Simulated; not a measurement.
# How long does r²SCAN0 take for InBr2?

InBr2 has 3 atoms, and is taken here with a charge of +1 and with spin multiplicity 1. A run at the r²SCAN0-D3(BJ)/def2-mTZVP level (108 basis functions) needed 1.4 s, on 4 threads of an Intel Xeon Platinum 8488C (Sapphire Rapids).

Neighbour distances: In–Br 2.50 Å. Single points with forces, run with an electronic-structure code. Settings: core potential. Hardware for each run: 4 threads of an Intel Xeon Platinum 8488C (Sapphire Rapids).
- RPBE (def2-TZVP, 146 functions; unrestricted): 8.0 s; energy −5337.98444 hartree
- r²SCAN0-D3(BJ) (def2-mTZVP, 108 functions; no search from other starts): 1.4 s; energy −5338.21527 hartree

No ratio is drawn from the two times, since the runs differ in settings.

The r²SCAN0-D3(BJ)/def2-mTZVP run was launched with `dft run in.yaml --threads 4 --pin off --events-out ev --progress --plain --max-ram 10444MiB`.

Times are wall-clock times, each measured once on a shared host, where other jobs can slow it. The program was a development build of December 2026, and later builds may differ in speed. Unless noted, its times include a search for a lower state from other starts. The results hold for the settings shown, and need not be converged.
